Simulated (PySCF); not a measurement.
# The cost of calculations on CH8O2Si4

CH8O2Si4 (SMILES O=CO[SiH]1[SiH2][SiH2][SiH2]1) has 15 atoms, and is taken here as neutral and with spin multiplicity 1. An NMR calculation at the PBE0/pcSseg-1 level (187 basis functions) finished in 27 s in PySCF, on 1 thread of an Arm Neoverse V2. Every run below took under a minute.

Neighbour distances include: Si–Si 2.37 Å, Si–O 1.76 Å, C–O 1.21 to 1.31 Å, Si–H 1.49 to 1.50 Å. NMR calculations, run with PySCF 2.14.0 (with in-house routines). Settings: pcSseg-1 (187 functions); density fitting. Each one ran with 1 thread of an Arm Neoverse V2.

| Method | Mean C shielding (ppm) | Mean H shielding (ppm) | HOMO–LUMO gap (eV) | Wall time | Notes |
| --- | --- | --- | --- | --- | --- |
| PBE0 | 13.8 | 26.40 | 6.25 | 27 s | also field gradients |
| ωB97X-D | 12.4 | 26.61 | 9.69 | 37 s |  |

No cost ratio is given, since the runs differ in settings.

Times are wall-clock times, each measured once on a host shared with other jobs, which makes it rough. The results hold for the settings shown, and need not be converged.
